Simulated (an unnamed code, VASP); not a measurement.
# What PBE and HSE06 cost for LiSi32

The system is a supercell of composition LiSi32 with a charge of +1 per cell. A run at the HSE06 level (33 atoms, 1×1×1 shifted k mesh) took 12 min in VASP, with 1 MPI rank on an Intel Xeon Platinum 8259CL (Cascade Lake).

Cell: 33 atoms, edges of 9.474 Å, angles of 109.5°, 19.84 Å³ per atom. Single points with forces, run with the unnamed code. Settings: no spin polarisation. Hardware for each run: one NVIDIA H100 GPU and 2 threads of an AMD EPYC 7R13 (Zen 3).

| Method | Basis | k mesh | Gap (eV) | Largest force (eV/Å) |
| --- | --- | --- | --- | --- |
| LDA | PAW (an earlier set), 420 eV | 1×1×1 shifted | 1.77 | 0.024 |
| PBE | PAW (an earlier set), 420 eV | 2×2×2 shifted | 1.32 | 0.065 |
| r²SCAN | PAW (an earlier set), 500 eV | 1×1×1 shifted | 2.15 | 0.030 |

No ratio to PBE is drawn for r²SCAN, since the runs differ in settings.

The cell is the same as above. Single points with forces and stress, computed with VASP 6.6.1. Settings: plane waves to 650 eV with PAW (Li_sv, Si); no spin polarisation.

| Method | k mesh | Largest force (eV/Å) | Wall time | Hardware | Notes |
| --- | --- | --- | --- | --- | --- |
| PBE | 2×2×2 shifted | 0.072 | 8.3 min | 1 MPI rank, Intel Xeon (Emerald Rapids) |  |
| HSE06 | 1×1×1 shifted | 0.027 | 12 min | 1 MPI rank, Intel Xeon Platinum 8259CL (Cascade Lake) | PRECFOCK = Fast |

No ratio is drawn from the two times, since the runs differ in hardware and settings. The time of HSE06 includes a first step with PBE, which took 2.2 min.

Each step of the HSE06 run was launched with `mpirun -np 1 vasp_std > vasp.out`.

Each time is the wall time of a single run on a shared host, where other jobs can slow it. The unnamed code was a development build of December 2026. Gaps lie between the cell's highest filled and lowest empty level on the k mesh. The 1×1×1 mesh is coarse, and a denser one would cost more. Results belong to these settings; their convergence is not shown here.
